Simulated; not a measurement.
The cost of calculations on MgCd3F8

The system is a crystal of composition MgCd3F8. A run at the HSE06 level (12 atoms, 4×4×4 k mesh) needed 76 s, on one NVIDIA H100 GPU and 2 threads of an AMD EPYC 7R13 (Zen 3). Every run below took under five minutes.

Cell: 12 atoms, space group Cmmm, edges of 6.459, 6.459 and 3.768 Å, angles of 90°, 90° and 110.1°, 12.30 Å³ per atom. Single points with forces, stress and bands on a path, run with an electronic-structure code. Settings: no spin polarisation. Hardware for each run: one NVIDIA H100 GPU and 2 threads of an AMD EPYC 7R13 (Zen 3).

Method  Basis        k mesh  Gap (eV)  Pressure (GPa)  Largest force (eV/Å)  Wall time  Notes
PBE     PAW, 420 eV  4×4×8   3.31      5.4             0.086                 14 s
r²SCAN  PAW, 500 eV  4×4×8   4.00      0.0             0.001                 14 s
HSE06   PAW, 420 eV  4×4×4   5.40      1.5             0.017                 76 s       also fields on a grid
PBE0    PAW, 420 eV  4×4×4   6.16      1.3             0.010                 61 s

No ratio to PBE is drawn for r²SCAN, HSE06 or PBE0, since the runs differ in settings.

Starting cell: 12 atoms, space group Cmmm, edges of 6.562, 6.562 and 3.839 Å, angles of 90°, 90° and 110.2°, 12.93 Å³ per atom. Relaxations of cell and atoms, run with an electronic-structure code. Settings: a 4×4×6 k mesh; no spin polarisation. Each one ran with one NVIDIA H100 GPU and 2 threads of an AMD EPYC 7R13 (Zen 3).

Method  Basis        Relaxed volume (Å³/atom)  Gap (eV)  Wall time
PBEsol  PAW, 420 eV  12.30                     3.17      6.6 s
r²SCAN  PAW, 500 eV  12.30                     4.00      7.5 s

No cost ratio is given, since the runs differ in settings.

Times are wall-clock times, each measured once on a host shared with other jobs, which makes it rough. Other jobs may have used the GPU too. The program was a development build of December 2026, and later builds may differ in speed. Gaps are read on the k mesh, which can miss the band edges. Results belong to these settings; their convergence is not shown here.
